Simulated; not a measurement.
# The cost of calculations on CH3BOSn

CH3BOSn (SMILES [CH2]1[BH-]2[O+]=[Sn]12) has 7 atoms, and is taken here as neutral and with spin multiplicity 3, which need not be its ground state. A run at the PBE0/def2-TZVPD level (197 basis functions) finished in 8.4 s, on 2 threads of an Arm Neoverse V1.

Neighbour distances include: Sn–O 2.09 Å, Sn–C 2.23 Å, B–Sn 2.52 Å, B–O 1.37 Å. Single point, computed with an electronic-structure code. Settings: def2-TZVPD (197 functions); unrestricted; core potential. PBE0 took 8.4 s on 2 threads of an Arm Neoverse V1. Result: energy −354.15768 hartree.

Another geometry was used too. Neighbour distances include: Sn–O 2.13 Å, Sn–C 2.26 Å, B–Sn 2.64 Å, B–O 1.35 Å. Single point, run with an electronic-structure code. Settings: def2-SVP (83 functions); unrestricted; no search from other starts; core potential. r²SCAN-D4 took 2.9 s on 2 threads of an Arm Neoverse V1. Result: energy −354.15573 hartree.

The PBE0/def2-TZVPD run was launched with `dft run input.yaml --threads 2 --pin off --max-ram 4350MiB --events-out events.jsonl --progress --plain --runs-dir runs`.

Each time is the wall time of a single run on a shared host, where other jobs can slow it. The program was a development build of December 2026, and later builds may differ in speed. Unless noted, its times include a search for a lower state from other starts. Results belong to these settings; their convergence is not shown here.
